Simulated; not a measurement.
# What PBE and HSE06 cost for SrZrO3

The system is a crystal of composition SrZrO3. A run at the HSE06 level (10 atoms, 4×4×4 k mesh) took 74 s, on 4 threads of an Intel Xeon 6975P-C (Granite Rapids).

Cell: 10 atoms, space group I4/mcm, edges of 5.841 Å, angles of 120.8°, 120.8° and 88.7°, 13.92 Å³ per atom. Single points with forces, stress and bands on a path, run with an electronic-structure code. Settings: no spin polarisation. Each run used 4 threads of an Intel Xeon 6975P-C (Granite Rapids).
- PBE (plane waves to 420 eV with PAW; 6×6×6 mesh): 5.5 s; gap 3.72 eV, pressure 2.8 GPa, largest force 0.056 eV/Å
- r²SCAN (plane waves to 500 eV with PAW; 6×6×6 mesh; also fields on a grid): 5.1 s; gap 4.23 eV, pressure 0.0 GPa, largest force 0.006 eV/Å
- HSE06 (plane waves to 420 eV with PAW; 4×4×4 mesh): 74 s; gap 5.22 eV, pressure −1.3 GPa, largest force 0.054 eV/Å
- PBE0 (plane waves to 420 eV with PAW; 4×4×4 mesh): 74 s; gap 5.98 eV, pressure −1.3 GPa, largest force 0.052 eV/Å

No ratio to PBE is drawn for r²SCAN, HSE06 or PBE0, since the runs differ in settings.

Starting cell: 10 atoms, space group I4/mcm, edges of 5.874 Å, angles of 120.7°, 120.7° and 88.8°, 14.17 Å³ per atom. Relaxations of cell and atoms, computed with an electronic-structure code. Further output: fields on a grid. Settings: a 6×6×6 k mesh; no spin polarisation. Hardware for each run: 4 threads of an Intel Xeon 6975P-C (Granite Rapids).
- PBEsol (plane waves to 420 eV with PAW): 12 s; relaxed volume 13.70 Å³/atom, gap 3.71 eV
- r²SCAN (plane waves to 500 eV with PAW): 17 s; relaxed volume 13.92 Å³/atom, gap 4.23 eV

No cost ratio is given, since the runs differ in settings.

The HSE06 run was launched with `dft run input.yaml --threads 4 --pin off --max-ram 6451MiB --backend cpu --events-out ev --progress --plain --runs-dir out`.

Each time is the wall time of a single run on a shared host, where other jobs can slow it. The times of the program are those of a development build of December 2026. Gaps are read on the k mesh, which can miss the band edges. Results belong to these settings; their convergence is not shown here.
